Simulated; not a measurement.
# Zn15Si16P32 at 2 levels of theory: results, times and hardware

The system is a supercell of composition Zn15Si16P32. A run at the HSE06 level (63 atoms, 1×1×1 shifted k mesh) needed 55 s, on one NVIDIA GB300 GPU and 8 threads of an Arm Neoverse V2.

Cell: 63 atoms, edges of 10.705, 10.705 and 10.445 Å, angles of 90°, 19.00 Å³ per atom. Single points with forces, populations and analysis of states, computed with an electronic-structure code. Settings: a 1×1×1 shifted k mesh; spin-polarised; symmetry off. Each run used one NVIDIA GB300 GPU and 8 threads of an Arm Neoverse V2.

| Method | Basis | Gap (eV) | Largest force (eV/Å) | Net moment (μB) | Wall time |
| --- | --- | --- | --- | --- | --- |
| r²SCAN | PAW, 500 eV | 0.23 | 0.335 | 2.00 | 10 s |
| HSE06 | PAW, 420 eV | – | 0.433 | – | 55 s |

No cost ratio is given, since the runs differ in settings. At one k point in this cell, the results of HSE06 may be off.

The HSE06 run was launched with `dft run in.yaml --threads 8 --pin off --max-ram 118750MiB --runs-dir r --events-out ev --progress --plain --backend cuda --devices 0,`.

Times are wall-clock times, each measured once on a shared host, where other jobs can slow it. Other jobs may have used the GPU too. The program was a development build of December 2026, and later builds may differ in speed. With spin, its times can include a search for a lower state. Gaps lie between the cell's highest filled and lowest empty level on the k mesh. Results belong to these settings; their convergence is not shown here.
